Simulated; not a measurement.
# How long does r²SCAN take for C3H2ClFO?

C3H2ClFO (SMILES FC1=C(Cl)CO1) has 8 atoms, and is taken here as neutral and with spin multiplicity 1. A run at the r²SCAN-D4/def2-SVP level (98 basis functions) took 1.4 s, on 2 threads of an Intel Xeon at 2.7 GHz. Every run below took under ten seconds.

Neighbour distances include: C–Cl 1.70 Å, C–F 1.31 Å, C–O 1.37 to 1.45 Å, C–C 1.34 to 1.51 Å. Single points, computed with an electronic-structure code. Each one ran with 2 threads of an Intel Xeon at 2.7 GHz.
- r²SCAN-D4 (def2-SVP, 98 functions; no search from other starts): 1.4 s; energy −750.16565 hartree
- HF (STO-3G, 36 functions): 0.20 s; energy −739.76104 hartree

No ratio is drawn from the two times, since the runs differ in settings.

The r²SCAN-D4/def2-SVP run was launched with `dft run input.yaml --threads 2 --pin off --max-ram 4350MiB --events-out events.jsonl --progress --plain --runs-dir runs`.

Each time is the wall time of a single run on a shared host, where other jobs can slow it. The program was a development build of December 2026, and later builds may differ in speed. Unless noted, its times include a search for a lower state from other starts. The results hold for the settings shown, and need not be converged.
